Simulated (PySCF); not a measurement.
What ωB97X and PBE0 cost for C7H7N

C7H7N (SMILES C=Nc1ccccc1) has 15 atoms, and is taken here as neutral and with spin multiplicity 1. A TDDFT calculation at the PBE0/def2-SVPD level (216 basis functions) needed 36 s in PySCF, on 1 thread of an Intel Xeon Platinum 8488C (Sapphire Rapids). Every run below took under a minute.

Neighbour distances: C–N 1.25 to 1.38 Å, C–C 1.38 to 1.40 Å, C–H 1.08 to 1.09 Å. TDDFT calculation with polarisability, computed with PySCF 2.14.0 (with in-house routines). Settings: def2-SVPD (216 functions); density fitting. PBE0 (6 singlets and 2 triplets) took 36 s on 1 thread of an Intel Xeon Platinum 8488C (Sapphire Rapids). Result: lowest singlet excitation 4.15 eV, HOMO–LUMO gap 5.44 eV.

Another geometry was used too. Neighbour distances: C–N 1.27 to 1.40 Å, C–C 1.39 to 1.40 Å, C–H 1.09 to 1.11 Å. Single point, computed with PySCF 2.14.0 (with in-house routines). Settings: ma-def2-SVP (179 functions); density fitting; continuum solvent, dichloromethane. ωB97X-D3(BJ) took 9.6 s on 1 thread of an Arm Neoverse V1. Result: energy −325.61092 hartree, HOMO–LUMO gap 9.77 eV, dipole 2.25 D.

Each time is the wall time of a single run on a shared host, where other jobs can slow it. The results hold for the settings shown, and need not be converged.
